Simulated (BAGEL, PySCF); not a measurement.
# What HF and r²SCAN cost for C2HF2Ga

C2HF2Ga (SMILES C#[C][Ga]([F])[F]) has 6 atoms, and is taken here as neutral and with spin multiplicity 3, which need not be its ground state. A run at the r²SCAN/def2-SVP level (93 basis functions) needed 99 s in PySCF, on 1 thread of an Arm Neoverse V1. Every run below took under five minutes.

Neighbour distances: Ga–F 1.73 Å, Ga–C 1.87 Å, C–C 1.21 Å, C–H 1.07 Å. Single point, run with PySCF 2.14.0. Settings: def2-SVP (93 functions); unrestricted. r²SCAN took 99 s on 1 thread of an Arm Neoverse V1. Result: energy −2200.57508 hartree, dipole 5.52 D.

The geometry is the same as above. Single point, computed with BAGEL 1.2.2. Settings: 6-31G* (90 functions); restricted open-shell; density fitting with qzvpp-jkfit. HF took 14 s on 1 thread of an Arm Neoverse V2. Result: energy −2197.92678 hartree, dipole 11.36 D.

The r²SCAN/def2-SVP run was launched with `OMP_NUM_THREADS=1 python calc.py`.

Times are wall-clock times, each measured once on a shared host, where other jobs can slow it. Results belong to these settings; their convergence is not shown here.
